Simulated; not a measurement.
# The cost of calculations on YTiSi

The system is a crystal of composition YTiSi. A relaxation of cell and atoms at the r²SCAN level (6 atoms, 4×4×2 k mesh) needed 47 s, on 1 thread of an Arm Neoverse V1. Every run below took under a minute.

Starting cell: 6 atoms, space group P4/nmm, edges of 4.018, 4.018 and 7.687 Å, angles of 90°, 20.68 Å³ per atom. Relaxations of cell and atoms, computed with an electronic-structure code. Settings: a 4×4×2 k mesh.

| Method | Basis | Relaxed volume (Å³/atom) | Gap (eV) | Net moment (μB) | Wall time | Hardware | Notes |
| --- | --- | --- | --- | --- | --- | --- | --- |
| PBE | PAW, 420 eV | 20.63 | none | 1.09 | 28 s | 1 thread, Intel Xeon Platinum 8488C (Sapphire Rapids) | spin-polarised; also populations |
| r²SCAN | PAW, 500 eV | 20.66 | none | – | 47 s | 1 thread, Arm Neoverse V1 | no spin polarisation |

No cost ratio is given, since the runs differ in hardware and settings.

The r²SCAN run was launched with `dft run input.yaml --threads 1 --pin off --max-ram 2560MiB --backend cpu --events-out ev --progress --plain --runs-dir out`.

Times are wall-clock times, each measured once on a host shared with other jobs, which makes it rough. The times of the program are those of a development build of December 2026. With spin, its times can include a search for a lower state. The results hold for the settings shown, and need not be converged.
